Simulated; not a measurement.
# The cost of calculations on ZnCl3

ZnCl3 has 4 atoms, and is taken here with a charge of −1 and with spin multiplicity 1. A run at the CCSD(T)/def2-TZVPD level (189 basis functions) took 26 s, on 4 threads of an Intel Xeon at 2.5 GHz, building on an earlier run.

Neighbour distances: Zn–Cl 2.24 Å. Single points, run with an electronic-structure code. Settings: no search from other starts. Hardware for each run: 4 threads of an Intel Xeon at 2.5 GHz.

| Method | Basis | Energy (hartree) | Correlation energy (hartree) | HOMO–LUMO gap (eV) | Wall time | Notes |
| --- | --- | --- | --- | --- | --- | --- |
| PBE-D4 | def2-TZVPD (189 functions) | −3159.47981 | – | 5.13 | 3.0 s | started from an earlier run |
| revPBE-D4 | def2-TZVPD (189 functions) | −3159.93934 | – | 5.19 | 3.0 s | started from an earlier run |
| r²SCAN-D4 | def2-TZVPD (189 functions) | −3160.20939 | – | 5.86 | 4.7 s | started from an earlier run |
| HF | STO-3G (45 functions) | −3121.08848 | – | 8.26 | 0.60 s |  |
| CAM-B3LYP-D4 | def2-TZVPD (189 functions) | −3160.47454 | – | 9.18 | 6.0 s | started from an earlier run |
| HSE06-D4 | def2-TZVPD (189 functions) | −3159.58711 | – | 6.57 | 5.5 s | started from an earlier run |
| PBE0-D4 | def2-TZVPD (189 functions) | −3159.61190 | – | 7.30 | 7.5 s | started from an earlier run; also forces |
| PBE-QIDH | def2-TZVPD (189 functions) | −3159.08592 | – | – | 7.5 s | 24 frozen orbitals; started from an earlier run |
| RPA@PBE | def2-TZVPD (189 functions) | −3157.98755 | −1.45185 | – | 5.5 s | 24 frozen orbitals; started from an earlier run |
| CCSD(T) | def2-TZVPD (189 functions) | −3157.64264 | −1.03187 | – | 26 s | 24 frozen orbitals; started from an earlier run |

No ratio to PBE-D4/def2-TZVPD is drawn for the higher levels, because of different settings or a start from an earlier run. The highest filled level lies above zero in at least one run, where the extra charge is then held only by the finite basis.

The CCSD(T)/def2-TZVPD run was launched with `dft run in.yaml --threads 4 --pin off --events-out ev --progress --plain --max-ram 3916MiB`.

Each time is the wall time of a single run on a host shared with other jobs, which makes it rough. The program was a development build of December 2026, and later builds may differ in speed. Results belong to these settings; their convergence is not shown here.
